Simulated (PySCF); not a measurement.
# Timings for C3H4NO: ωB97X and B3LYP

C3H4NO (SMILES c1coc[nH+]1) has 9 atoms, and is taken here with a charge of +1 and with spin multiplicity 1. A run at the B3LYP/def2-SV(P) level (78 basis functions) took 1.5 s in PySCF, on 1 thread of an Arm Neoverse V1. Every run below took under ten seconds.

Neighbour distances include: C–O 1.30 to 1.36 Å, C–N 1.32 to 1.38 Å, C–C 1.35 Å, N–H 1.02 Å. Single points, computed with PySCF 2.14.0 (with in-house routines). Settings: density fitting. Each run used 1 thread of an Arm Neoverse V1.

| Method | Basis | Energy (hartree) | HOMO–LUMO gap (eV) | Wall time |
| --- | --- | --- | --- | --- |
| B3LYP | def2-SV(P) (78 functions) | −246.22693 | 6.60 | 1.5 s |
| ωB97X-D3(BJ) | def2-TZVP (179 functions) | −246.59420 | 11.59 | 5.6 s |

No cost ratio is given, since the runs differ in settings.

Times are wall-clock times, each measured once on a host shared with other jobs, which makes it rough. The results hold for the settings shown, and need not be converged.
